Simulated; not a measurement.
Na5H4: results and run times by method

Na5H4 has 9 atoms, and is taken here with a charge of +1 and with spin multiplicity 1. A run at the CCSD(T)/def2-SVP level (95 basis functions) took 3.3 s, on 4 threads of an Intel Xeon 6975P-C (Granite Rapids), building on an earlier run. Every run below took under ten seconds.

Neighbour distances: Na–Na 3.99 to 4.02 Å, Na–H 1.93 to 2.06 Å. Single points, computed with an electronic-structure code. Settings: no search from other starts; started from an earlier run. Hardware for each run: 4 threads of an Intel Xeon 6975P-C (Granite Rapids).

Method     Basis                      Energy (hartree)  Correlation energy (hartree)  HOMO–LUMO gap (eV)  Wall time  Notes
PBE-D4     def2-TZVP (184 functions)  −813.11511        –                             2.55                1.1 s      also forces
r²SCAN-D4  def2-TZVP (184 functions)  −813.55403        –                             3.59                1.8 s
LC-ωPBE    def2-TZVP (184 functions)  −813.38761        –                             8.17                1.1 s
PBE0-D4    def2-TZVP (184 functions)  −813.19456        –                             4.21                1.3 s
B2PLYP     def2-TZVP (184 functions)  −813.35299        –                             –                   1.9 s      5 frozen orbitals
CCSD(T)    def2-SVP (95 functions)    −811.28673        −0.12137                      –                   3.3 s      5 frozen orbitals

No ratio to PBE-D4/def2-TZVP is drawn for the higher levels, since the runs differ in settings.

The CCSD(T)/def2-SVP run was launched with:
    dft run in.yaml --threads 4 --pin off --events-out ev --progress --plain --max-ram 3916MiB

Each time is the wall time of a single run on a shared host, where other jobs can slow it. The times of the program are those of a development build of December 2026. The results hold for the settings shown, and need not be converged.
